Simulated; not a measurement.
C5H6BrClO: results and run times by method

C5H6BrClO (SMILES CCC(C=O)=C(Cl)Br) has 14 atoms, and is taken here as neutral and with spin multiplicity 1. A run at the r²SCAN-D4/def2-SVP level (164 basis functions) needed 2.2 s, on 4 threads of an Arm Neoverse V2. Every run below took under ten seconds.

Neighbour distances include: C–Br 1.90 Å, C–Cl 1.71 Å, C–O 1.20 Å, C–C 1.34 to 1.53 Å. Single points, run with an electronic-structure code. Each run used 4 threads of an Arm Neoverse V2.

Method     Basis                     Energy (hartree)  Wall time  Notes
r²SCAN-D4  def2-SVP (164 functions)  −3302.85148       2.2 s      no search from other starts
HF         STO-3G (63 functions)     −3263.55448       0.32 s

No ratio is drawn from the two times, since the runs differ in settings.

The r²SCAN-D4/def2-SVP run was launched with:
    dft run input.yaml --threads 4 --pin off --max-ram 7830MiB --events-out events.jsonl --progress --plain --runs-dir runs

Each time is the wall time of a single run on a host shared with other jobs, which makes it rough. The times of the program are those of a development build of December 2026. Unless noted, its times include a search for a lower state from other starts. Results belong to these settings; their convergence is not shown here.
